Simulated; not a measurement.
# Timings for C3H9FSSi2: HF and r²SCAN

C3H9FSSi2 (SMILES FC=CC[SiH2]S[SiH3]) has 16 atoms, and is taken here as neutral and with spin multiplicity 1. A run at the r²SCAN-D4/def2-SVP level (155 basis functions) finished in 2.0 s, on 4 threads of an Arm Neoverse V1. Every run below took under ten seconds.

Neighbour distances include: Si–S 2.15 Å, Si–C 1.91 Å, C–F 1.35 Å, C–C 1.32 to 1.49 Å. Single points, computed with an electronic-structure code. Hardware for each run: 4 threads of an Arm Neoverse V1.

| Method | Basis | Energy (hartree) | Wall time | Notes |
| --- | --- | --- | --- | --- |
| r²SCAN-D4 | def2-SVP (155 functions) | −1196.10914 | 2.0 s | no search from other starts |
| HF | STO-3G (56 functions) | −1179.89744 | 0.24 s |  |

No ratio is drawn from the two times, since the runs differ in settings.

The r²SCAN-D4/def2-SVP run was launched with `dft run input.yaml --threads 4 --pin off --max-ram 7830MiB --events-out events.jsonl --progress --plain --runs-dir runs`.

Times are wall-clock times, each measured once on a shared host, where other jobs can slow it. The program was a development build of December 2026, and later builds may differ in speed. Unless noted, its times include a search for a lower state from other starts. Results belong to these settings; their convergence is not shown here.
